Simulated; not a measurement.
# What PBE and CCSD(T) cost for NiSi4

NiSi4 has 5 atoms, and is taken here with a charge of +1 and with spin multiplicity 2. A run at the CCSD(T)/def2-SVP level (103 basis functions) took 32 s, on 4 threads of an Arm Neoverse V1, building on an earlier run. Every run below took under five minutes.

Neighbour distances: Ni–Si 2.13 Å, Si–Si 2.28 to 2.58 Å. Single points, run with an electronic-structure code. Settings: unrestricted; no search from other starts; started from an earlier run. Each one ran with 4 threads of an Arm Neoverse V1.

| Method | Basis | Energy (hartree) | Correlation energy (hartree) | Wall time | Notes |
| --- | --- | --- | --- | --- | --- |
| BLYP-D4 | def2-TZVP (193 functions) | −2666.16678 | – | 15 s |  |
| PBE-D4 | def2-TZVP (193 functions) | −2665.24378 | – | 16 s | also forces |
| r²SCAN-D4 | def2-TZVP (193 functions) | −2665.90973 | – | 39 s |  |
| PBE0-D4 | def2-TZVP (193 functions) | −2665.31616 | – | 33 s |  |
| r²SCANh-D4 | def2-TZVP (193 functions) | −2665.87652 | – | 49 s |  |
| ωB97X-V | def2-TZVP (193 functions) | −2665.64588 | – | 68 s |  |
| MP2 | def2-TZVP (193 functions) | −2663.29239 | −1.03548 | 51 s | 25 frozen orbitals |
| CCSD(T) | def2-SVP (103 functions) | −2662.40822 | −0.76593 | 32 s | 25 frozen orbitals |

No ratio to PBE-D4/def2-TZVP is drawn for the higher levels, since the runs differ in settings. ⟨S²⟩ of the unrestricted determinant reaches 1.17, against 0.75 for a pure spin state. The T1 diagnostic reaches 0.049, so coupled cluster is less dependable here than usual.

The CCSD(T)/def2-SVP run was launched with `dft run in.yaml --threads 4 --pin off --events-out ev --progress --plain --max-ram 8704MiB`.

Times are wall-clock times, each measured once on a shared host, where other jobs can slow it. The program was a development build of December 2026, and later builds may differ in speed. Results belong to these settings; their convergence is not shown here.
